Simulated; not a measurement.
# Timings for C6H6NP: r²SCAN, CCSD(T) and more

C6H6NP (SMILES C=Pc1cccnc1) has 14 atoms, and is taken here as neutral and with spin multiplicity 1. A run at the CCSD(T)/def2-SVP level (146 basis functions) finished in 30 s, on 4 threads of an Arm Neoverse V1.

Neighbour distances: C–P 1.67 to 1.83 Å, C–N 1.33 to 1.34 Å, C–C 1.39 to 1.41 Å, C–H 1.09 to 1.10 Å. Single points, run with an electronic-structure code. Each one ran with 4 threads of an Arm Neoverse V1.
- MP2 (def2-TZVPP, 343 functions; 12 frozen orbitals): 13 s; energy −627.24573 hartree, correlation energy −1.28635 hartree
- CCSD(T) (def2-SVP, 146 functions; 12 frozen orbitals): 30 s; energy −626.67968 hartree, correlation energy −1.15504 hartree

No cost ratio is given, since the runs differ in settings.

Another geometry was used too. Neighbour distances: C–P 1.66 to 1.83 Å, C–N 1.32 Å, C–C 1.38 to 1.40 Å, C–H 1.08 Å. Single point, computed with an electronic-structure code. Settings: def2-SVP (146 functions); no search from other starts. r²SCAN-D4 took 2.0 s on 4 threads of an Arm Neoverse V1. Result: energy −627.80383 hartree.

The CCSD(T)/def2-SVP run was launched with `dft run input.yaml --threads 4 --pin off --max-ram 7830MiB --events-out events.jsonl --progress --plain --runs-dir runs`.

Each time is the wall time of a single run on a shared host, where other jobs can slow it. The program was a development build of December 2026, and later builds may differ in speed. Unless noted, its times include a search for a lower state from other starts. Results belong to these settings; their convergence is not shown here.
